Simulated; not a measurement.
CH4NSi: results and run times by method

CH4NSi (SMILES N=[C-][SiH3]) has 7 atoms, and is taken here with a charge of −1 and with spin multiplicity 1. A run at the CCSD(T)/def2-TZVPPD level (190 basis functions) finished in 25 s, on 2 threads of a virtual AMD Turin. Every run below took under a minute.

Neighbour distances: Si–C 1.90 Å, C–N 1.28 Å, Si–H 1.50 to 1.56 Å, N–H 1.04 Å. Single points, computed with an electronic-structure code. Settings: def2-TZVPPD (190 functions). Each run used 2 threads of a virtual AMD Turin.

Method     Energy (hartree)  Correlation energy (hartree)  HOMO–LUMO gap (eV)  Wall time  Notes
PBE-D4     −384.47370        –                             –                   2.3 s
r²SCAN-D4  −384.65061        –                             –                   4.2 s
B3LYP-D4   −384.77247        –                             –                   2.2 s
PBE0-D4    −384.49760        –                             3.31                2.6 s
ωB97M-V    −384.66741        –                             –                   6.5 s
CCSD(T)    −384.09198        −0.56725                      –                   25 s       7 frozen orbitals

At the same numerical settings on the same kind of machine, r²SCAN-D4 took about 1.8 times as long as PBE-D4, ωB97M-V about 2.8 times and CCSD(T) about 11 times. The highest filled level lies above zero in at least one run, where the extra charge is then held only by the finite basis.

Neighbour distances at the start: Si–C 1.84 Å, C–N 1.27 Å, Si–H 1.50 to 1.52 Å, N–H 1.05 Å. Geometry optimisations, run with an electronic-structure code.

Method     Basis                       Energy (hartree)  Wall time  Hardware                      Notes
revPBE-D4  6-31G* (57 functions)       −384.58408        19 s       1 thread, Arm Neoverse N1     no search from other starts
r²SCAN-D4  6-31G (39 functions)        −384.50825        31 s       1 thread, Arm Neoverse V2
PBE0-D4    def2-TZVPD (153 functions)  −384.49649        34 s       2 threads, virtual AMD Turin

No ratio to revPBE-D4/6-31G* is drawn for r²SCAN-D4/6-31G or PBE0-D4/def2-TZVPD, since the runs differ in hardware and settings.

The CCSD(T)/def2-TZVPPD run was launched with:
    dft run in.yaml --threads 2 --pin off --events-out ev --progress --plain --max-ram 4352MiB

Each time is the wall time of a single run on a shared host, where other jobs can slow it. The program was a development build of December 2026, and later builds may differ in speed. Unless noted, its times include a search for a lower state from other starts. The results hold for the settings shown, and need not be converged.
